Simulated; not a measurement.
# The cost of calculations on C4H6GeO2

C4H6GeO2 (SMILES [GeH3][O]c1ccco1) has 13 atoms, and is taken here as neutral and with spin multiplicity 1. A run at the CCSD(T)/def2-SVP level (146 basis functions) needed 44 s, on 4 threads of an Arm Neoverse V1. Every run below took under a minute.

Neighbour distances include: Ge–O 1.84 Å, C–O 1.33 to 1.38 Å, C–C 1.37 to 1.44 Å, Ge–H 1.54 to 1.55 Å. Single points, run with an electronic-structure code. Each run used 4 threads of an Arm Neoverse V1.

| Method | Basis | Energy (hartree) | Correlation energy (hartree) | Wall time | Notes |
| --- | --- | --- | --- | --- | --- |
| MP2 | def2-TZVPP (318 functions) | −2381.50681 | −1.35505 | 12 s | 15 frozen orbitals |
| CCSD(T) | def2-SVP (146 functions) | −2380.72687 | −1.19214 | 44 s | 15 frozen orbitals |

No ratio is drawn from the two times, since the runs differ in settings.

Another geometry was used too. Neighbour distances include: Ge–O 1.79 Å, C–O 1.33 to 1.36 Å, C–C 1.35 to 1.42 Å, Ge–H 1.49 to 1.50 Å. Single point, run with an electronic-structure code. Settings: def2-SVP (146 functions); no search from other starts. r²SCAN-D4 took 2.3 s on 4 threads of an Arm Neoverse V1. Result: energy −2382.80485 hartree.

The CCSD(T)/def2-SVP run was launched with `dft run input.yaml --threads 4 --pin off --max-ram 7830MiB --events-out events.jsonl --progress --plain --runs-dir runs`.

Times are wall-clock times, each measured once on a shared host, where other jobs can slow it. The program was a development build of December 2026, and later builds may differ in speed. Unless noted, its times include a search for a lower state from other starts. The results hold for the settings shown, and need not be converged.
